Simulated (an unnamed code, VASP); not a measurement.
# Li15Nb16CO48: results and run times by method

The system is a supercell of composition Li15Nb16CO48 with a charge of +3 per cell. A run at the HSE06 level (80 atoms, 1×1×1 k mesh) took 65 s in the unnamed code, on 8 threads of an Intel Xeon Platinum 8375C (Ice Lake), building on an earlier run.

Cell: 80 atoms, edges of 11.101 Å, angles of 55.7°, 10.90 Å³ per atom. Single points with forces, run with the unnamed code. Settings: a 1×1×1 k mesh; no spin polarisation. Each run used 8 threads of an Intel Xeon Platinum 8375C (Ice Lake).
- PBE (plane waves to 420 eV with PAW (an earlier set); started from an earlier run): 3.6 s; gap 3.27 eV, largest force 0.044 eV/Å
- r²SCAN (plane waves to 500 eV with PAW (an earlier set)): 13 s; gap 3.67 eV, largest force 0.488 eV/Å
- HSE06 (plane waves to 420 eV with PAW (an earlier set); started from an earlier run; also populations and analysis of states): 65 s; gap 4.73 eV, largest force 1.023 eV/Å

No ratio to PBE is drawn for r²SCAN or HSE06, since the runs differ in settings. The gap is 1.46 eV wider with HSE06 than with PBE.

The cell is the same as above. Single point with forces and stress, computed with VASP 6.6.1. Settings: plane waves to 720 eV with PAW (C, Li_sv, Nb_sv, O); a 1×1×1 k mesh; no spin polarisation. r²SCAN result: largest force 0.186 eV/Å.

The HSE06 run was launched with `dft run input.yaml --threads 8 --pin off --max-ram 19783MiB --backend cpu --events-out ev --progress --plain --runs-dir out`.

Each time is the wall time of a single run on a host shared with other jobs, which makes it rough. The times of the unnamed code are those of a development build of December 2026. Gaps lie between the cell's highest filled and lowest empty level on the k mesh. The 1×1×1 mesh is coarse, and a denser one would cost more. The results hold for the settings shown, and need not be converged.
